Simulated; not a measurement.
# How long does CCSD(T) take for C2H10GaNSi?

C2H10GaNSi has 15 atoms, and is taken here as neutral and with spin multiplicity 1. A run at the CCSD(T)/def2-SVP level (142 basis functions) finished in 32 s, on 2 threads of an Intel Xeon Platinum 8488C (Sapphire Rapids).

Neighbour distances include: Ga–N 2.18 Å, Ga–C 1.97 to 1.98 Å, Si–C 1.87 Å, C–N 1.50 Å. Single points, run with an electronic-structure code. Each one ran with 2 threads of an Intel Xeon Platinum 8488C (Sapphire Rapids).

| Method | Basis | Energy (hartree) | Correlation energy (hartree) | Wall time | Notes |
| --- | --- | --- | --- | --- | --- |
| MP2 | def2-TZVPP (323 functions) | −2349.16930 | −0.94028 | 17 s | 17 frozen orbitals |
| CCSD(T) | def2-SVP (142 functions) | −2348.59425 | −0.86806 | 32 s | 17 frozen orbitals |

No cost ratio is given, since the runs differ in settings.

Another geometry was used too. Neighbour distances include: Ga–N 2.23 Å, Ga–C 2.01 to 2.02 Å, Si–C 1.90 Å, C–N 1.51 Å. Single point, run with an electronic-structure code. Settings: def2-SVP (142 functions); no search from other starts. r²SCAN-D4 took 3.3 s on 2 threads of an Intel Xeon Platinum 8488C (Sapphire Rapids). Result: energy −2350.74775 hartree, HOMO–LUMO gap 5.41 eV.

The CCSD(T)/def2-SVP run was launched with `dft run input.yaml --threads 2 --pin off --max-ram 5220MiB --events-out events.jsonl --progress --plain --runs-dir runs`.

Each time is the wall time of a single run on a host shared with other jobs, which makes it rough. The program was a development build of December 2026, and later builds may differ in speed. Unless noted, its times include a search for a lower state from other starts. Results belong to these settings; their convergence is not shown here.
